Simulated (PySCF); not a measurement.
# Timings for GeSi2H6S: B97-D and PBE0

GeSi2H6S (SMILES [SiH3]S[Si][GeH3]) has 10 atoms, and is taken here as neutral and with spin multiplicity 1. An NMR calculation at the PBE0/pcSseg-1 level (143 basis functions) needed 16 s in PySCF, on 1 thread of an Intel Xeon 6975P-C (Granite Rapids). Every run below took under a minute.

Neighbour distances: Ge–Si 2.38 Å, Si–S 2.15 to 2.18 Å, Ge–H 1.50 to 1.51 Å, Si–H 1.45 to 1.46 Å. NMR calculations, run with PySCF 2.14.0 (with in-house routines). Settings: pcSseg-1 (143 functions); density fitting. Hardware for each run: 1 thread of an Intel Xeon 6975P-C (Granite Rapids).

| Method | Mean H shielding (ppm) | HOMO–LUMO gap (eV) | Wall time | Notes |
| --- | --- | --- | --- | --- |
| B97-D | 27.28 | 1.93 | 17 s |  |
| PBE0 | 27.09 | 3.56 | 16 s | also field gradients |

No ratio is drawn from the two times, since the runs differ in settings.

Each time is the wall time of a single run on a host shared with other jobs, which makes it rough. The results hold for the settings shown, and need not be converged.
